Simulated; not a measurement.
# Timings for LiBSiNH3: PBE0 and CCSD(T)

LiBSiNH3 has 7 atoms, and is taken here as neutral and with spin multiplicity 1. A run at the CCSD(T)/def2-TZVPP level (165 basis functions) needed 21 s, on 2 threads of an Arm Neoverse V2.

Neighbour distances include: Si–N 1.85 Å, Li–Si 2.34 Å, B–N 1.26 Å, Li–N 2.02 Å. Single points, run with an electronic-structure code. Each one ran with 2 threads of an Arm Neoverse V2.

| Method | Basis | Energy (hartree) | Correlation energy (hartree) | HOMO–LUMO gap (eV) | Dipole (D) | Wall time | Notes |
| --- | --- | --- | --- | --- | --- | --- | --- |
| PBE0 | def2-TZVPD (161 functions) | −378.22815 | – | 3.80 | 5.96 | 2.9 s | also forces |
| CCSD(T) | def2-TZVPP (165 functions) | −377.83467 | −0.51710 | – | – | 21 s | 7 frozen orbitals |

No ratio is drawn from the two times, since the runs differ in settings.

The CCSD(T)/def2-TZVPP run was launched with `dft run input.yaml --threads 2 --pin off --max-ram 4350MiB --events-out events.jsonl --progress --plain --runs-dir runs`.

Times are wall-clock times, each measured once on a host shared with other jobs, which makes it rough. The times of the program are those of a development build of December 2026. Unless noted, its times include a search for a lower state from other starts. The results hold for the settings shown, and need not be converged.
